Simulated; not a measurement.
# Be13O13 at 3 levels of theory: results, times and hardware

Be13O13 has 26 atoms, and is taken here with a charge of +1 and with spin multiplicity 2. A run at the HSE06-D4/def2-TZVP level (650 basis functions) took 9.1 s, on one NVIDIA H100 GPU and 2 threads of an AMD EPYC 7R13 (Zen 3), building on an earlier run.

Neighbour distances: Be–O 1.43 to 1.72 Å, Be–Be 2.03 to 2.28 Å. Single points, computed with an electronic-structure code. Settings: def2-TZVP (650 functions); unrestricted; no search from other starts; density fitting. Hardware for each run: one NVIDIA H100 GPU and 2 threads of an AMD EPYC 7R13 (Zen 3).
- PBE-D4 (started from an earlier run): 12 s; energy −1170.27543 hartree
- HSE06-D4 (started from an earlier run): 9.1 s; energy −1170.23672 hartree
- PBE0-D4: 16 s; energy −1170.29599 hartree

No ratio to PBE-D4 is drawn for HSE06-D4 or PBE0-D4, because of different settings or a start from an earlier run.

The HSE06-D4 run was launched with `dft run in.yaml --threads 2 --pin off --events-out ev --progress --plain --max-ram 22528MiB --backend cuda --devices 0, --max-vram 18GiB`.

Times are wall-clock times, each measured once on a shared host, where other jobs can slow it. Other jobs may have used the GPU too. The program was a development build of December 2026, and later builds may differ in speed. The results hold for the settings shown, and need not be converged.
